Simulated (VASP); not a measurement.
# The cost of calculations on VOF

The system is a periodic cell of composition VOF. A run at the r²SCAN level (6 atoms, 8×8×6 k mesh) took 35 min in VASP, with 1 MPI rank on an Intel Xeon.

Cell: 6 atoms, edges of 3.157, 3.767 and 5.549 Å, angles of 90°, 90.3° and 90°, 11.00 Å³ per atom. Single points with forces, stress and populations, computed with VASP 6.6.1. Settings: spin-polarised.

| Method | Basis | k mesh | Gap (eV) | Pressure (GPa) | Largest force (eV/Å) | Net moment (μB) | Wall time | Hardware |
| --- | --- | --- | --- | --- | --- | --- | --- | --- |
| PBEsol | PAW (F, O, V_sv), 600 eV | 12×10×6 | none | −4.8 | 0.345 | 4.00 | 16 min | 1 MPI rank, AMD EPYC (Zen 5) |
| r²SCAN | PAW (F, O, V_sv), 660 eV | 8×8×6 | 0.33 | −0.6 | 0.046 | 4.00 | 35 min | 1 MPI rank, Intel Xeon |

No cost ratio is given, since the runs differ in hardware and settings. The time of r²SCAN includes a first step with PBE, which took 8.3 min.

Each step of the r²SCAN run was launched with `mpirun -np 1 vasp_std > vasp.out`.

Each time is the wall time of a single run on a shared host, where other jobs can slow it. Gaps are read on the k mesh, which can miss the band edges. Results belong to these settings; their convergence is not shown here.
